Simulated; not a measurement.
# Timings for TiPtSi: PBE and r²SCAN

The system is a crystal of composition TiPtSi. A relaxation of the atoms at the r²SCAN level (12 atoms, 4×6×3 k mesh) took 5.9 min, on 2 threads of an Intel Xeon Platinum 8259CL (Cascade Lake), building on an earlier run.

Starting cell: 12 atoms, space group Pnma, edges of 6.487, 3.873 and 7.467 Å, angles of 90°, 15.63 Å³ per atom. Relaxation of the atoms, run with an electronic-structure code. Further output: DOS, Bader charges, populations and fields on a grid. Settings: plane waves to 500 eV with PAW; a 4×6×3 k mesh; no spin polarisation; started from an earlier run. r²SCAN took 5.9 min on 2 threads of an Intel Xeon Platinum 8259CL (Cascade Lake). Result: no gap.

Starting cell: 12 atoms, space group Pnma, edges of 6.356, 3.797 and 7.346 Å, angles of 90°, 14.77 Å³ per atom. Relaxation of cell and atoms, computed with an electronic-structure code. Settings: plane waves to 420 eV with PAW; a 4×4×4 k mesh; no spin polarisation. PBE took 72 s on 1 thread of an Intel Xeon Platinum 8488C (Sapphire Rapids). Result: relaxed volume 15.00 Å³/atom, no gap.

The r²SCAN run was launched with `dft run input.yaml --threads 2 --pin off --max-ram 3584MiB --backend cpu --events-out ev --progress --plain --runs-dir out`.

Times are wall-clock times, each measured once on a shared host, where other jobs can slow it. The times of the program are those of a development build of December 2026. The results hold for the settings shown, and need not be converged.
